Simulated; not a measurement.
# CH9B2N: results and run times by method

CH9B2N (SMILES B[NH2+][BH2-]C) has 13 atoms, and is taken here as neutral and with spin multiplicity 1. A run at the r²SCAN-D4/def2-SVP level (101 basis functions) took 4.8 s, on 2 threads of an AMD EPYC (Zen 3).

Neighbour distances include: B–N 1.42 to 1.79 Å, B–C 1.62 Å, N–H 1.01 Å, C–H 1.09 Å. Single points, computed with an electronic-structure code. Hardware for each run: 2 threads of an AMD EPYC (Zen 3).
- r²SCAN-D4 (def2-SVP, 101 functions; no search from other starts): 4.8 s; energy −147.77040 hartree
- HF (STO-3G, 29 functions): 0.78 s; energy −145.15629 hartree

No cost ratio is given, since the runs differ in settings.

The r²SCAN-D4/def2-SVP run was launched with `dft run input.yaml --threads 2 --pin off --max-ram 4350MiB --events-out events.jsonl --progress --plain --runs-dir runs`.

Times are wall-clock times, each measured once on a shared host, where other jobs can slow it. The times of the program are those of a development build of December 2026. Unless noted, its times include a search for a lower state from other starts. Results belong to these settings; their convergence is not shown here.
